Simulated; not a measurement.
# The cost of calculations on GdRuSi

The system is a crystal of composition GdRuSi. A run at the HSE06 level (6 atoms, 4×4×4 k mesh) finished in 1.8 min, on 8 threads of an Arm Neoverse V2, building on an earlier run. Every run below took under five minutes.

Starting cell: 6 atoms, space group P4/nmm, edges of 4.192, 4.192 and 6.526 Å, angles of 90°, 19.11 Å³ per atom. Relaxations at fixed volume, computed with an electronic-structure code. Further output: populations. Settings: a 6×6×4 k mesh; spin-polarised; started from an earlier run. Each run used 8 threads of an Intel Xeon at 2.5 GHz (Skylake/Cascade Lake).

| Method | Basis | Gap (eV) | Wall time | Notes |
| --- | --- | --- | --- | --- |
| BLYP-D3(BJ)+U | PAW, 420 eV | none | 63 s | U = 6 eV on Gd |
| revPBE-D3(BJ)+U | PAW, 420 eV | none | 47 s | U = 6 eV on Gd |
| r²SCAN-D4+U | PAW, 500 eV | none | 3.8 min | U = 4 eV on Gd |

No ratio to BLYP-D3(BJ)+U is drawn for r²SCAN-D4+U, since the runs differ in settings.

The cell is the same as at the start above. Single points with forces, stress, populations and fields on a grid, computed with an electronic-structure code. Settings: plane waves to 420 eV with PAW; a 4×4×4 k mesh; spin-polarised. Each run used 8 threads of an Arm Neoverse V2.

| Method | Gap (eV) | Pressure (GPa) | Largest force (eV/Å) | Net moment (μB) | Wall time | Notes |
| --- | --- | --- | --- | --- | --- | --- |
| PBE | none | 3.0 | 0.047 | 0.00 | 7.0 s |  |
| HSE06 | none | 0.4 | 0.645 | 0.36 | 1.8 min | started from an earlier run; also DOS |

No ratio is drawn from the two times, since the runs differ in settings.

The HSE06 run was launched with `dft run input.yaml --threads 8 --pin off --max-ram 12288MiB --backend cpu --events-out ev --progress --plain --runs-dir out`.

Times are wall-clock times, each measured once on a host shared with other jobs, which makes it rough. The program was a development build of December 2026, and later builds may differ in speed. With spin, its times can include a search for a lower state. Results belong to these settings; their convergence is not shown here.
